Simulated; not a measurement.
# C4H7BGeS at 3 levels of theory: results, times and hardware

C4H7BGeS (SMILES SC1=CC=C[B]1[GeH3]) has 14 atoms, and is taken here as neutral and with spin multiplicity 1. A run at the CCSD(T)/def2-SVP level (155 basis functions) finished in 2.2 min, on 2 threads of an Intel Xeon at 2.5 GHz (Skylake/Cascade Lake). Every run below took under five minutes.

Neighbour distances include: B–Ge 2.06 Å, C–S 1.74 Å, C–C 1.35 to 1.50 Å, B–C 1.55 to 1.62 Å. Single points, run with an electronic-structure code. Each run used 2 threads of an Intel Xeon at 2.5 GHz (Skylake/Cascade Lake).
- MP2 (def2-TZVPP, 343 functions; 19 frozen orbitals): 73 s; energy −2654.29309 hartree, correlation energy −1.15568 hartree
- CCSD(T) (def2-SVP, 155 functions; 19 frozen orbitals): 2.2 min; energy −2653.60100 hartree, correlation energy −1.05978 hartree

No cost ratio is given, since the runs differ in settings.

Another geometry was used too. Neighbour distances include: B–Ge 1.99 Å, C–S 1.74 Å, C–C 1.34 to 1.47 Å, B–C 1.55 to 1.60 Å. Single point, run with an electronic-structure code. Settings: def2-SVP (155 functions); no search from other starts. r²SCAN-D4 took 7.2 s on 2 threads of an Intel Xeon at 2.5 GHz (Skylake/Cascade Lake). Result: energy −2655.95059 hartree, HOMO–LUMO gap 1.18 eV.

The CCSD(T)/def2-SVP run was launched with `dft run input.yaml --threads 2 --pin off --max-ram 5220MiB --events-out events.jsonl --progress --plain --runs-dir runs`.

Times are wall-clock times, each measured once on a host shared with other jobs, which makes it rough. The times of the program are those of a development build of December 2026. Unless noted, its times include a search for a lower state from other starts. The results hold for the settings shown, and need not be converged.
